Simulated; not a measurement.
The cost of calculations on TaGa31P32

The system is a supercell of composition TaGa31P32 with a charge of +2 per cell. A run at the HSE06 level (64 atoms, 1×1×1 shifted k mesh) took 22 s, on one NVIDIA GB200 GPU and 8 threads of an Arm Neoverse V2.

Cell: 64 atoms, edges of 10.877 Å, angles of 90°, 20.11 Å³ per atom. Single point with forces, populations and analysis of states, computed with an electronic-structure code. Settings: plane waves to 420 eV with PAW; a 1×1×1 shifted k mesh; no spin polarisation; symmetry off. HSE06 took 22 s on one NVIDIA GB200 GPU and 8 threads of an Arm Neoverse V2. Result: gap 1.53 eV, largest force 0.141 eV/Å.

Starting cell: 64 atoms, edges of 10.877 Å, angles of 90°, 20.11 Å³ per atom. Its atoms' positions may differ from those above. Relaxation of the atoms, computed with an electronic-structure code. Further output: populations. Settings: plane waves to 420 eV with PAW; a 1×1×1 shifted k mesh; no spin polarisation; symmetry off. PBEsol took 4.2 s on one NVIDIA GB200 GPU and 8 threads of an Arm Neoverse V2. Result: gap 0.85 eV.

The HSE06 run was launched with:
    dft run in.yaml --threads 8 --pin off --max-ram 118750MiB --runs-dir r --events-out ev --progress --plain --backend cuda --devices 0, --max-vram 170GiB

Each time is the wall time of a single run on a shared host, where other jobs can slow it. Other jobs may have used the GPU too. The times of the program are those of a development build of December 2026. Gaps lie between the cell's highest filled and lowest empty level on the k mesh. The results hold for the settings shown, and need not be converged.
